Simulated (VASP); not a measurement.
# The cost of calculations on HfSi3O2

The system is a crystal of composition HfSi3O2. A run at the r²SCAN level (6 atoms, 12×12×6 k mesh) finished in 13 min in VASP, with 1 MPI rank on an AMD EPYC (Zen 5).

Cell: 6 atoms, space group P-3m1, edges of 3.702, 3.702 and 7.386 Å, angles of 90°, 90° and 120°, 14.61 Å³ per atom. Single points with forces and stress, run with VASP 6.6.1. Settings: a 12×12×6 k mesh; no spin polarisation.

| Method | Basis | Gap (eV) | Pressure (GPa) | Largest force (eV/Å) | Wall time | Hardware |
| --- | --- | --- | --- | --- | --- | --- |
| PBE | PAW (Hf_pv, O, Si), 520 eV | none | −0.9 | 0.085 | 1.7 min | 1 MPI rank, Intel Xeon 6975P-C (Granite Rapids) |
| r²SCAN | PAW (Hf_pv, O, Si), 660 eV | none | −4.0 | 0.246 | 13 min | 1 MPI rank, AMD EPYC (Zen 5) |

No cost ratio is given, since the runs differ in hardware and settings. The time of r²SCAN includes a first step with PBE, which took 2.8 min.

Each step of the r²SCAN run was launched with `mpirun -np 1 vasp_std > vasp.out`.

Each time is the wall time of a single run on a host shared with other jobs, which makes it rough. Results belong to these settings; their convergence is not shown here.
